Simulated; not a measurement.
# What PBE and PBE0 cost for Tl3

Tl3 has 3 atoms, and is taken here with a charge of +1 and with spin multiplicity 1. A run at the PBE0-D4/def2-TZVP level (150 basis functions) needed 2.2 s, on 4 threads of an Arm Neoverse V2, building on an earlier run. Every run below took under ten seconds.

Neighbour distances: Tl–Tl 3.15 to 3.62 Å. Single points, run with an electronic-structure code. Settings: def2-TZVP (150 functions); no search from other starts; core potential; started from an earlier run. Each run used 4 threads of an Arm Neoverse V2.

| Method | Energy (hartree) | HOMO–LUMO gap (eV) | Wall time |
| --- | --- | --- | --- |
| PBE-D4 | −517.49711 | – | 1.6 s |
| r²SCAN-D4 | −517.61334 | 0.27 | 3.1 s |
| PBE0-D4 | −517.37862 | 1.24 | 2.2 s |

No ratio to PBE-D4 is drawn for r²SCAN-D4 or PBE0-D4, because of a start from an earlier run.

The PBE0-D4 run was launched with `dft run in.yaml --threads 4 --pin off --events-out ev --progress --plain --max-ram 3916MiB`.

Times are wall-clock times, each measured once on a host shared with other jobs, which makes it rough. The program was a development build of December 2026, and later builds may differ in speed. The results hold for the settings shown, and need not be converged.
